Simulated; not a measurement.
What r²SCAN and MP2 cost for CH2FNaO

CH2FNaO has 6 atoms, and is taken here with a charge of +1 and with spin multiplicity 2. A run at the MP2/def2-TZVPP level (153 basis functions) finished in 2.8 s, on 2 threads of an Arm Neoverse V1. Every run below took under ten seconds.

Neighbour distances include: Na–F 2.15 Å, Na–O 2.25 Å, C–O 1.19 Å, F–H 0.93 Å. Single points, computed with an electronic-structure code. Settings: unrestricted. Each run used 2 threads of an Arm Neoverse V1.

Method   Basis                       Energy (hartree)  Correlation energy (hartree)  Wall time  Notes
PBE0     def2-TZVPD (170 functions)  −376.20042        –                             6.3 s      also forces
MP2      def2-TZVPP (153 functions)  −375.88078        −0.78998                      2.8 s      4 frozen orbitals
CCSD(T)  def2-SVP (67 functions)     −375.29283        −0.51996                      7.5 s      4 frozen orbitals

No ratio to PBE0/def2-TZVPD is drawn for MP2/def2-TZVPP or CCSD(T)/def2-SVP, since the runs differ in settings.

Another geometry was used too. Neighbour distances include: Na–F 2.00 Å, Na–O 2.06 Å, C–O 1.18 Å, F–H 0.94 Å. Single point, run with an electronic-structure code. Settings: def2-SVP (67 functions); unrestricted; no search from other starts. r²SCAN-D4 took 1.9 s on 2 threads of an Arm Neoverse V1. Result: energy −376.07424 hartree.

The MP2/def2-TZVPP run was launched with:
    dft run input.yaml --threads 2 --pin off --max-ram 4350MiB --events-out events.jsonl --progress --plain --runs-dir runs

Each time is the wall time of a single run on a shared host, where other jobs can slow it. The times of the program are those of a development build of December 2026. Unless noted, its times include a search for a lower state from other starts. Results belong to these settings; their convergence is not shown here.
